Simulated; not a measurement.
# The cost of calculations on CHGaLiN

CHGaLiN has 5 atoms, and is taken here as neutral and with spin multiplicity 1. A run at the r²SCAN-D4/def2-SVP level (74 basis functions) took 1.4 s, on 2 threads of an Arm Neoverse V1.

Neighbour distances: Ga–N 2.21 Å, C–N 1.21 Å, Li–N 1.92 Å, Li–C 1.89 Å. No bond of normal length joins CGaLiN and H, which come within 1.94 Å. Single points, computed with an electronic-structure code. Each run used 2 threads of an Arm Neoverse V1.

| Method | Basis | Energy (hartree) | Wall time | Notes |
| --- | --- | --- | --- | --- |
| r²SCAN-D4 | def2-SVP (74 functions) | −2025.39875 | 1.4 s | no search from other starts |
| HF | STO-3G (34 functions) | −1999.79903 | 0.56 s |  |

No cost ratio is given, since the runs differ in settings.

The r²SCAN-D4/def2-SVP run was launched with `dft run input.yaml --threads 2 --pin off --max-ram 4350MiB --events-out events.jsonl --progress --plain --runs-dir runs`.

Times are wall-clock times, each measured once on a host shared with other jobs, which makes it rough. The times of the program are those of a development build of December 2026. Unless noted, its times include a search for a lower state from other starts. Results belong to these settings; their convergence is not shown here.
